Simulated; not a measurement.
# How long does HSE06 take for CuGa31As32?

The system is a supercell of composition CuGa31As32. A run at the HSE06 level (64 atoms, 1×1×1 shifted k mesh) finished in 1.7 min, on one NVIDIA GB300 GPU and 8 threads of an Arm Neoverse V2. Every run below took under five minutes.

Cell: 64 atoms, edges of 11.320 Å, angles of 90°, 22.67 Å³ per atom. Single points with forces, populations and analysis of states, computed with an electronic-structure code. Settings: a 1×1×1 shifted k mesh; no spin polarisation; symmetry off. Hardware for each run: one NVIDIA GB300 GPU and 8 threads of an Arm Neoverse V2.
- r²SCAN (plane waves to 500 eV with PAW): 11 s; no gap, largest force 0.230 eV/Å
- HSE06 (plane waves to 420 eV with PAW): 1.7 min; largest force 0.339 eV/Å

No cost ratio is given, since the runs differ in settings. At one k point in this cell, the results of HSE06 may be off.

The HSE06 run was launched with `dft run in.yaml --threads 8 --pin off --max-ram 118750MiB --runs-dir r --events-out ev --progress --plain --backend cuda --devices 0,`.

Times are wall-clock times, each measured once on a shared host, where other jobs can slow it. Other jobs may have used the GPU too. The program was a development build of December 2026, and later builds may differ in speed. The 1×1×1 mesh is coarse, and a denser one would cost more. The results hold for the settings shown, and need not be converged.
